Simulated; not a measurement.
# How long does PBE0 take for GaN2H9?

GaN2H9 has 12 atoms, and is taken here with a charge of +1 and with spin multiplicity 2. A run at the PBE0-D4/def2-TZVP level (164 basis functions) needed 7.5 s, on 2 threads of an Arm Neoverse V1, building on an earlier run. Every run below took under a minute.

Neighbour distances: Ga–N 2.35 Å, Ga–H 1.60 Å, N–H 1.03 Å. Single points, computed with an electronic-structure code. Settings: def2-TZVP (164 functions); unrestricted; no search from other starts; started from an earlier run. Each one ran with 2 threads of an Arm Neoverse V1.

| Method | Energy (hartree) | Wall time |
| --- | --- | --- |
| PBE-D4 | −2039.06514 | 4.5 s |
| r²SCAN-D4 | −2039.42095 | 13 s |
| PBE0-D4 | −2039.10437 | 7.5 s |

No ratio to PBE-D4 is drawn for r²SCAN-D4 or PBE0-D4, because of a start from an earlier run.

The PBE0-D4 run was launched with `dft run in.yaml --threads 2 --pin off --events-out ev --progress --plain --max-ram 4352MiB`.

Each time is the wall time of a single run on a host shared with other jobs, which makes it rough. The times of the program are those of a development build of December 2026. The results hold for the settings shown, and need not be converged.
